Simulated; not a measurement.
# What r²SCAN and CCSD(T) cost for C3H3F3OS2

C3H3F3OS2 (SMILES O=[SH]CC(=S)C(F)(F)F) has 12 atoms, and is taken here as neutral and with spin multiplicity 1. A run at the CCSD(T)/def2-SVP level (149 basis functions) took 30 s, on 2 threads of an Intel Xeon 6975P-C (Granite Rapids). Every run below took under a minute.

Neighbour distances include: S–O 1.49 Å, C–S 1.62 to 1.90 Å, C–F 1.32 to 1.35 Å, C–C 1.47 to 1.52 Å. Single points, computed with an electronic-structure code. Each one ran with 2 threads of an Intel Xeon 6975P-C (Granite Rapids).

| Method | Basis | Energy (hartree) | Correlation energy (hartree) | Wall time | Notes |
| --- | --- | --- | --- | --- | --- |
| MP2 | def2-TZVPP (343 functions) | −1285.56137 | −1.82375 | 15 s | 17 frozen orbitals |
| CCSD(T) | def2-SVP (149 functions) | −1284.33434 | −1.49698 | 30 s | 17 frozen orbitals |

No ratio is drawn from the two times, since the runs differ in settings.

Another geometry was used too. Neighbour distances include: S–O 1.45 Å, C–S 1.62 to 1.93 Å, C–F 1.33 to 1.35 Å, C–C 1.46 to 1.52 Å. Single point, run with an electronic-structure code. Settings: def2-SVP (149 functions); no search from other starts. r²SCAN-D4 took 2.0 s on 2 threads of an Intel Xeon 6975P-C (Granite Rapids). Result: energy −1286.28038 hartree.

The CCSD(T)/def2-SVP run was launched with `dft run input.yaml --threads 2 --pin off --max-ram 5220MiB --events-out events.jsonl --progress --plain --runs-dir runs`.

Times are wall-clock times, each measured once on a shared host, where other jobs can slow it. The program was a development build of December 2026, and later builds may differ in speed. Unless noted, its times include a search for a lower state from other starts. The results hold for the settings shown, and need not be converged.
